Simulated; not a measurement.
# CH5BZn: results and run times by method

CH5BZn has 8 atoms, and is taken here as neutral and with spin multiplicity 1. A run at the B3LYP-D4/def2-TZVPP level (196 basis functions) took 3.3 s, on 2 threads of an Intel Xeon Platinum 8259CL (Cascade Lake). Every run below took under ten seconds.

Neighbour distances include: Zn–C 1.84 Å, Zn–B 2.07 Å, Zn–H 1.77 Å, C–H 1.09 Å. Single points, run with an electronic-structure code. Settings: def2-TZVPP (196 functions). Each run used 2 threads of an Intel Xeon Platinum 8259CL (Cascade Lake).
- PBE-D4: 2.5 s; energy −1844.87830 hartree
- r²SCAN-D4: 3.8 s; energy −1845.18419 hartree
- B3LYP-D4: 3.3 s; energy −1845.30788 hartree
- PBE0-D4: 3.4 s; energy −1844.89495 hartree, HOMO–LUMO gap 2.54 eV
- ωB97M-V: 9.0 s; energy −1845.07375 hartree

With matching settings and hardware, r²SCAN-D4 took about 1.5 times as long as PBE-D4, and ωB97M-V about 3.7 times.

The B3LYP-D4 run was launched with `dft run in.yaml --threads 2 --pin off --events-out ev --progress --plain --max-ram 4352MiB`.

Times are wall-clock times, each measured once on a shared host, where other jobs can slow it. The times of the program are those of a development build of December 2026. Unless noted, its times include a search for a lower state from other starts. The results hold for the settings shown, and need not be converged.
